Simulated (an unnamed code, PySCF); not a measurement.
# C5H13BO at 3 levels of theory: results, times and hardware

C5H13BO (SMILES [BH3-][O+]1CCCC1C) has 20 atoms, and is taken here as neutral and with spin multiplicity 1.

Neighbour distances include: C–O 1.42 to 1.44 Å, B–O 1.63 Å, C–C 1.52 to 1.54 Å, C–H 1.09 to 1.10 Å. Single points, computed with the unnamed code. Hardware for each run: 4 threads of an Arm Neoverse V1.

| Method | Basis | Energy (hartree) | Wall time | Notes |
| --- | --- | --- | --- | --- |
| r²SCAN-D4 | def2-SVP (163 functions) | −298.00189 | 2.4 s | no search from other starts |
| HF | STO-3G (48 functions) | −292.86566 | 0.24 s |  |

No cost ratio is given, since the runs differ in settings.

Neighbour distances include: C–O 1.42 to 1.44 Å, B–O 1.63 Å, C–C 1.52 to 1.54 Å, C–H 1.09 to 1.10 Å. NMR calculation with field gradients and fields on a grid, run with PySCF 2.14.0 (with in-house routines). Settings: pcSseg-1 (184 functions); density fitting; PBE0. Result: mean C shielding 136.4 ppm, mean H shielding 29.18 ppm, HOMO–LUMO gap 8.58 eV.

The r²SCAN-D4/def2-SVP run was launched with `dft run input.yaml --threads 4 --pin off --max-ram 7830MiB --events-out events.jsonl --progress --plain --runs-dir runs`.

Times are wall-clock times, each measured once on a host shared with other jobs, which makes it rough. The times of the unnamed code are those of a development build of December 2026. Unless noted, its times include a search for a lower state from other starts. The results hold for the settings shown, and need not be converged.
